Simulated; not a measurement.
Ga31Sb31: results and run times by method

The system is a supercell of composition Ga31Sb31. A run at the HSE06 level (62 atoms, 1×1×1 shifted k mesh) needed 1.7 min, on one NVIDIA GB200 GPU and 8 threads of an Arm Neoverse V2. Every run below took under five minutes.

Cell: 62 atoms, edges of 12.227 Å, angles of 90°, 29.48 Å³ per atom. Single point with forces, populations and analysis of states, run with an electronic-structure code. Settings: plane waves to 420 eV with PAW; a 1×1×1 shifted k mesh; spin-polarised; symmetry off. HSE06 took 1.7 min on one NVIDIA GB200 GPU and 8 threads of an Arm Neoverse V2. Result: largest force 0.105 eV/Å.

At one k point in this cell, the results of HSE06 may be off.

Starting cell: 62 atoms, edges of 12.227 Å, angles of 90°, 29.48 Å³ per atom. Its atoms' positions may differ from those above. Relaxation of the atoms, run with an electronic-structure code. Further output: populations. Settings: plane waves to 420 eV with PAW; a 1×1×1 shifted k mesh; no spin polarisation; symmetry off. PBEsol took 8.1 s on one NVIDIA GB200 GPU and 8 threads of an Arm Neoverse V2. Result: no gap.

The HSE06 run was launched with:
    dft run in.yaml --threads 8 --pin off --max-ram 118750MiB --runs-dir r --events-out ev --progress --plain --backend cuda --devices 0, --max-vram 170GiB

Each time is the wall time of a single run on a shared host, where other jobs can slow it. Other jobs may have used the GPU too. The times of the program are those of a development build of December 2026. With spin, its times can include a search for a lower state. The 1×1×1 mesh is coarse, and a denser one would cost more. Results belong to these settings; their convergence is not shown here.
